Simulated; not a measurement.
# InSi2HF2 at 2 levels of theory: results, times and hardware

InSi2HF2 has 6 atoms, and is taken here with a charge of +1 and with spin multiplicity 2. A run at the r²SCAN-D4/def2-SVP level (95 basis functions) took 6.6 s, on 2 threads of an Intel Xeon Platinum 8259CL (Cascade Lake). Every run below took under a minute.

Neighbour distances: In–F 2.03 Å, Si–Si 2.29 Å, Si–F 1.63 Å, Si–H 1.47 Å. No bond of normal length joins Si2HF and InF, which come within 3.09 Å. Single points, computed with an electronic-structure code. Settings: unrestricted. Each one ran with 2 threads of an Intel Xeon Platinum 8259CL (Cascade Lake).

| Method | Basis | Energy (hartree) | Wall time | Notes |
| --- | --- | --- | --- | --- |
| r²SCAN-D4 | def2-SVP (95 functions) | −968.71610 | 6.6 s | no search from other starts; core potential |
| HF | STO-3G (56 functions) | −6450.49152 | 10 s |  |

No cost ratio is given, since the runs differ in settings. ⟨S²⟩ of the unrestricted determinant reaches 1.11, against 0.75 for a pure spin state.

The r²SCAN-D4/def2-SVP run was launched with `dft run input.yaml --threads 2 --pin off --max-ram 4350MiB --events-out events.jsonl --progress --plain --runs-dir runs`.

Each time is the wall time of a single run on a host shared with other jobs, which makes it rough. The program was a development build of December 2026, and later builds may differ in speed. Unless noted, its times include a search for a lower state from other starts. Results belong to these settings; their convergence is not shown here.
